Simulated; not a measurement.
# What HF and r²SCAN cost for CH9AlNSi

CH9AlNSi (SMILES [AlH2][NH2+]C[SiH3]) has 13 atoms, and is taken here with a charge of +1 and with spin multiplicity 1. A run at the r²SCAN-D4/def2-SVP level (109 basis functions) took 1.6 s, on 2 threads of an Intel Xeon 6975P-C (Granite Rapids). Every run below took under ten seconds.

Neighbour distances include: Si–C 1.94 Å, Al–N 2.00 Å, C–N 1.49 Å, Si–H 1.45 to 1.58 Å. Single points, run with an electronic-structure code. Each run used 2 threads of an Intel Xeon 6975P-C (Granite Rapids).

| Method | Basis | Energy (hartree) | HOMO–LUMO gap (eV) | Wall time | Notes |
| --- | --- | --- | --- | --- | --- |
| r²SCAN-D4 | def2-SVP (109 functions) | −629.59590 | 5.48 | 1.6 s | no search from other starts |
| HF | STO-3G (37 functions) | −620.91307 | – | 0.18 s |  |

No ratio is drawn from the two times, since the runs differ in settings.

The r²SCAN-D4/def2-SVP run was launched with `dft run input.yaml --threads 2 --pin off --max-ram 4350MiB --events-out events.jsonl --progress --plain --runs-dir runs`.

Each time is the wall time of a single run on a host shared with other jobs, which makes it rough. The times of the program are those of a development build of December 2026. Unless noted, its times include a search for a lower state from other starts. The results hold for the settings shown, and need not be converged.
